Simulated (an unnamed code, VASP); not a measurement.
# How long does HSE06 take for Al4Sb3N?

The system is a crystal of composition Al4Sb3N. A run at the HSE06 level (8 atoms, 4×4×2 k mesh) finished in 2.3 min in the unnamed code, on 4 threads of an AMD EPYC 7R43 (Zen 3).

Cell: 8 atoms, space group P-4m2, edges of 4.055, 4.055 and 11.185 Å, angles of 90°, 22.99 Å³ per atom. Single points with forces, stress and bands on a path, run with the unnamed code. Settings: no spin polarisation. Hardware for each run: 4 threads of an AMD EPYC 7R43 (Zen 3).
- PBE (plane waves to 420 eV with PAW; 6×6×2 mesh): 15 s; no gap, pressure 1.6 GPa, largest force 0.204 eV/Å
- r²SCAN (plane waves to 500 eV with PAW; 6×6×2 mesh; also fields on a grid): 12 s; gap 0.17 eV, pressure 0.0 GPa, largest force 0.004 eV/Å
- HSE06 (plane waves to 420 eV with PAW; 4×4×2 mesh; also fields on a grid): 2.3 min; gap 0.39 eV, pressure −0.3 GPa, largest force 0.042 eV/Å

No ratio to PBE is drawn for r²SCAN or HSE06, since the runs differ in settings.

Starting cell: 8 atoms, space group P-4m2, edges of 4.085, 4.085 and 11.236 Å, angles of 90°, 23.44 Å³ per atom. Relaxation of cell and atoms, computed with VASP 6.6.1. Settings: plane waves to 660 eV with PAW (Al, N, Sb); a 6×6×2 k mesh; no spin polarisation; r²SCAN with 1 MPI rank on an AMD EPYC (Zen 5). Result: relaxed volume 23.04 Å³/atom, gap 0.13 eV.

The HSE06 run was launched with `dft run input.yaml --threads 4 --pin off --max-ram 6451MiB --backend cpu --events-out ev --progress --plain --runs-dir out`.

Times are wall-clock times, each measured once on a shared host, where other jobs can slow it. The times of the unnamed code are those of a development build of December 2026. Gaps are read on the k mesh, which can miss the band edges. Results belong to these settings; their convergence is not shown here.
